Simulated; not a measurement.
# K2H2 at 4 levels of theory: results, times and hardware

K2H2 has 4 atoms, and is taken here with a charge of +1 and with spin multiplicity 2. A run at the CCSD(T)/def2-TZVPP level (94 basis functions) needed 6.0 s, on 4 threads of an Arm Neoverse V1, building on an earlier run. Every run below took under ten seconds.

Neighbour distances: K–K 3.57 Å, K–H 2.48 Å. Single points, run with an electronic-structure code. Settings: unrestricted. Each run used 4 threads of an Arm Neoverse V1.
- PBE-D4 (def2-TZVP, 78 functions; no search from other starts; started from an earlier run): 1.1 s; energy −1200.34133 hartree
- r²SCAN-D4 (def2-TZVP, 78 functions; no search from other starts; started from an earlier run): 2.4 s; energy −1200.70919 hartree
- PBE0-D4 (def2-TZVP, 78 functions): 1.4 s; energy −1200.43359 hartree
- CCSD(T) (def2-TZVPP, 94 functions; 10 frozen orbitals; no search from other starts; started from an earlier run): 6.0 s; energy −1199.60088 hartree, correlation energy −0.38084 hartree

No ratio to PBE-D4/def2-TZVP is drawn for r²SCAN-D4/def2-TZVP, PBE0-D4/def2-TZVP or CCSD(T)/def2-TZVPP, because of different settings or a start from an earlier run. The T1 diagnostic reaches 0.074, so coupled cluster is less dependable here than usual.

The CCSD(T)/def2-TZVPP run was launched with `dft run in.yaml --threads 4 --pin off --events-out ev --progress --plain --max-ram 3916MiB`.

Each time is the wall time of a single run on a shared host, where other jobs can slow it. The times of the program are those of a development build of December 2026. Unless noted, its times include a search for a lower state from other starts. Results belong to these settings; their convergence is not shown here.
